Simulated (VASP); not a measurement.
# La4As2F at 2 levels of theory: results, times and hardware

The system is a crystal of composition La4As2F. A run at the HSE06 level (7 atoms, 2×2×2 k mesh) took 16 min in VASP, with 1 MPI rank on an Intel Xeon Platinum 8488C (Sapphire Rapids).

Cell: 7 atoms, space group I4/mmm, edges of 4.867, 4.867 and 8.914 Å, angles of 74.2°, 74.2° and 90°, 27.83 Å³ per atom. Single points with forces and stress, computed with VASP 6.6.1. Settings: no spin polarisation.

| Method | Basis | k mesh | Gap (eV) | Pressure (GPa) | Largest force (eV/Å) | Wall time | Hardware |
| --- | --- | --- | --- | --- | --- | --- | --- |
| PBE | PAW (As, F, La), 600 eV | 7×7×7 | none | −2.3 | 0.431 | 11 min | 1 MPI rank, Intel Xeon |
| HSE06 | PAW (As, F, La), 520 eV | 2×2×2 | none | −3.4 | 0.276 | 16 min | 1 MPI rank, Intel Xeon Platinum 8488C (Sapphire Rapids) |

No cost ratio is given, since the runs differ in hardware and settings. The time of HSE06 includes a first step with PBE, which took 36 s.

Each step of the HSE06 run was launched with `mpirun -np 1 vasp_std > vasp.out`.

Each time is the wall time of a single run on a shared host, where other jobs can slow it. The 2×2×2 mesh is coarse, and a denser one would cost more. The results hold for the settings shown, and need not be converged.
